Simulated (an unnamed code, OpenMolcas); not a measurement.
# The cost of calculations on GeSiH6O

GeSiH6O (SMILES [OH][GeH2][SiH3]) has 9 atoms, and is taken here as neutral and with spin multiplicity 3, which need not be its ground state. A run at the CCSD(T)/cc-pVDZ level (89 basis functions) needed 2.3 min in the unnamed code, on 1 thread of an Arm Neoverse V1.

Neighbour distances include: Ge–Si 2.39 Å, Ge–O 1.79 Å, Ge–H 1.54 to 1.55 Å, Si–H 1.49 Å. Single points, run with the unnamed code. Settings: cc-pVDZ (89 functions); unrestricted. Hardware for each run: 1 thread of an Arm Neoverse V1.

| Method | Energy (hartree) | Correlation energy (hartree) | Wall time | Notes |
| --- | --- | --- | --- | --- |
| PBE | −2444.55056 | – | 19 s |  |
| SVWN5 | −2440.20801 | – | 10 s |  |
| r²SCAN | −2445.02571 | – | 49 s |  |
| HF | −2442.41810 | – | 23 s |  |
| B3LYP | −2445.16784 | – | 29 s |  |
| HSE06 | −2444.62080 | – | 28 s |  |
| ωB97X | −2445.10171 | – | 2.2 min |  |
| B2PLYP | −2444.47521 | – | 39 s | 15 frozen orbitals |
| MP2 | −2442.80403 | −0.38593 | 20 s | 15 frozen orbitals |
| RPA@PBE | −2443.11939 | −0.76684 | 30 s | 15 frozen orbitals |
| CCSD(T) | −2442.88786 | −0.46976 | 2.3 min | 15 frozen orbitals |

No ratio to PBE is drawn for the higher levels, because of different settings or searches for a lower state. MP2 gives 82 % of the correlation energy of CCSD(T). The T1 diagnostic reaches 0.064, so coupled cluster is less dependable here than usual.

The geometry is the same as above. Single points, run with OpenMolcas 26.06. Settings: cc-pVDZ (89 functions). Each run used 1 thread of an AMD EPYC 7R43 (Zen 3).

| Method | Energy (hartree) | Dipole (D) | Notes |
| --- | --- | --- | --- |
| PBE | −2444.55055 | 1.06 | unrestricted |
| r²SCAN | −2445.02562 | 1.16 | unrestricted |
| HF | −2442.40680 | 2.01 | unrestricted |
| PBE0 | −2444.63016 | 1.19 | unrestricted |
| CCSD(T) | −2442.88941 | – | 15 frozen orbitals; restricted open-shell |

The CCSD(T) (unnamed code) run was launched with `dft run run.yaml --threads 1 --pin off --max-ram 3480MiB --events-out events.jsonl --progress --plain --runs-dir runs`.

Each time is the wall time of a single run on a host shared with other jobs, which makes it rough. The times of the unnamed code are those of a development build of December 2026. Unless noted, its times include a search for a lower state from other starts. Results belong to these settings; their convergence is not shown here.
